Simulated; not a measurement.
# What PBEsol and HSE06 cost for Si32C31Se

The system is a supercell of composition Si32C31Se. A run at the HSE06 level (64 atoms, 1×1×1 shifted k mesh) finished in 1.7 min, on 7 threads of an Arm Neoverse V2. Every run below took under five minutes.

Cell: 64 atoms, edges of 8.714 Å, angles of 90°, 10.34 Å³ per atom. Single point with forces, populations and analysis of states, run with an electronic-structure code. Settings: plane waves to 420 eV with PAW; a 1×1×1 shifted k mesh; no spin polarisation; symmetry off. HSE06 took 1.7 min on 7 threads of an Arm Neoverse V2. Result: largest force 0.114 eV/Å.

At one k point in this cell, the results of HSE06 may be off.

Starting cell: 64 atoms, edges of 8.714 Å, angles of 90°, 10.34 Å³ per atom. Its atoms' positions may differ from those above. Relaxation of the atoms, run with an electronic-structure code. Further output: populations. Settings: plane waves to 420 eV with PAW; a 1×1×1 shifted k mesh; no spin polarisation; symmetry off. PBEsol took 21 s on 7 threads of an Arm Neoverse V2. Result: gap 0.66 eV.

The HSE06 run was launched with `dft run in.yaml --threads 7 --pin off --max-ram 13300MiB --runs-dir r --events-out ev --progress --plain`.

Each time is the wall time of a single run on a host shared with other jobs, which makes it rough. The times of the program are those of a development build of December 2026. Gaps lie between the cell's highest filled and lowest empty level on the k mesh. The 1×1×1 mesh is coarse, and a denser one would cost more. The results hold for the settings shown, and need not be converged.
